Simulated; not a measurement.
# The cost of calculations on C4H4Ge

C4H4Ge has 9 atoms, and is taken here as neutral and with spin multiplicity 3, which need not be its ground state. A run at the PBE0-D4/def2-TZVP level (196 basis functions) needed 38 s, on 2 threads of an Intel Xeon 6975P-C (Granite Rapids).

Neighbour distances: Ge–C 1.90 Å, C–C 1.22 Å, Ge–H 1.53 Å, C–H 1.08 Å. Single points, computed with an electronic-structure code. Settings: def2-TZVP (196 functions); unrestricted; no search from other starts. Each run used 2 threads of an Intel Xeon 6975P-C (Granite Rapids).

| Method | Energy (hartree) | Wall time | Notes |
| --- | --- | --- | --- |
| PBE-D4 | −2231.03847 | 34 s | started from an earlier run |
| r²SCAN-D4 | −2231.45929 | 14 s | started from an earlier run |
| PBE0-D4 | −2231.10494 | 38 s |  |

No ratio to PBE-D4 is drawn for r²SCAN-D4 or PBE0-D4, because of different settings or a start from an earlier run.

The PBE0-D4 run was launched with `dft run in.yaml --threads 2 --pin off --events-out ev --progress --plain --max-ram 4352MiB`.

Times are wall-clock times, each measured once on a shared host, where other jobs can slow it. The program was a development build of December 2026, and later builds may differ in speed. Results belong to these settings; their convergence is not shown here.
